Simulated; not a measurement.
# C6H6BF: results and run times by method

C6H6BF (SMILES C=CC1=C(F)C=CB1) has 14 atoms, and is taken here as neutral and with spin multiplicity 1. A run at the r²SCAN-D4/def2-SVP level (142 basis functions) finished in 7.2 s, on 2 threads of an AMD EPYC (Zen 3). Every run below took under ten seconds.

Neighbour distances include: C–F 1.34 Å, C–C 1.33 to 1.47 Å, B–C 1.57 to 1.58 Å, C–H 1.08 Å. Single points, computed with an electronic-structure code. Each one ran with 2 threads of an AMD EPYC (Zen 3).

| Method | Basis | Energy (hartree) | HOMO–LUMO gap (eV) | Wall time | Notes |
| --- | --- | --- | --- | --- | --- |
| r²SCAN-D4 | def2-SVP (142 functions) | −356.39330 | 1.44 | 7.2 s | no search from other starts |
| HF | STO-3G (46 functions) | −350.22727 | – | 0.98 s |  |

No cost ratio is given, since the runs differ in settings.

The r²SCAN-D4/def2-SVP run was launched with `dft run input.yaml --threads 2 --pin off --max-ram 5220MiB --events-out events.jsonl --progress --plain --runs-dir runs`.

Times are wall-clock times, each measured once on a shared host, where other jobs can slow it. The times of the program are those of a development build of December 2026. Unless noted, its times include a search for a lower state from other starts. The results hold for the settings shown, and need not be converged.
